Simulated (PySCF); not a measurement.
# C6H10O2: results and run times by method

C6H10O2 (SMILES C#CCCOCOC) has 18 atoms, and is taken here as neutral and with spin multiplicity 1. An NMR calculation at the PBE0/pcSseg-1 level (186 basis functions) needed 37 s in PySCF, on 1 thread of an Intel Xeon Platinum 8259CL (Cascade Lake). Every run below took under a minute.

Neighbour distances: C–O 1.39 to 1.42 Å, C–C 1.20 to 1.53 Å, C–H 1.05 to 1.10 Å. NMR calculations with field gradients, run with PySCF 2.14.0 (with in-house routines). Settings: density fitting. Hardware for each run: 1 thread of an Intel Xeon Platinum 8259CL (Cascade Lake).

| Method | Basis | Mean C shielding (ppm) | Mean H shielding (ppm) | HOMO–LUMO gap (eV) | Wall time | Notes |
| --- | --- | --- | --- | --- | --- | --- |
| PW91 | 3-21G (92 functions) | 144.2 | 29.34 | 6.39 | 13 s | continuum solvent, methanol |
| PBE0 | pcSseg-1 (186 functions) | 117.7 | 28.32 | 8.80 | 37 s |  |

No cost ratio is given, since the runs differ in settings.

Times are wall-clock times, each measured once on a host shared with other jobs, which makes it rough. Results belong to these settings; their convergence is not shown here.
